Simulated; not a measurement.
# The cost of calculations on Cd3Ge

The system is a crystal of composition Cd3Ge. A relaxation of cell and atoms at the r²SCAN level (4 atoms, 10×10×10 k mesh) needed 2.6 min, on 1 thread of an AMD EPYC 7R43 (Zen 3). Every run below took under five minutes.

Starting cell: 4 atoms, space group Pm-3m, edges of 4.403 Å, angles of 90°, 21.33 Å³ per atom. Relaxation of cell and atoms, run with an electronic-structure code. Settings: plane waves to 500 eV with PAW; a 10×10×10 k mesh; no spin polarisation. r²SCAN took 2.6 min on 1 thread of an AMD EPYC 7R43 (Zen 3). Result: relaxed volume 21.26 Å³/atom, no gap.

Starting cell: 4 atoms, space group Pm-3m, edges of 4.460 Å, angles of 90°, 22.17 Å³ per atom. Relaxation of cell and atoms, computed with an electronic-structure code. Settings: plane waves to 420 eV with PAW; a 10×10×10 k mesh; no spin polarisation. PBE took 27 s on 1 thread of an Arm Neoverse V2. Result: relaxed volume 22.09 Å³/atom, no gap.

The r²SCAN run was launched with `dft run input.yaml --threads 1 --pin off --max-ram 2560MiB --backend cpu --events-out ev --progress --plain --runs-dir out`.

Each time is the wall time of a single run on a shared host, where other jobs can slow it. The times of the program are those of a development build of December 2026. The results hold for the settings shown, and need not be converged.
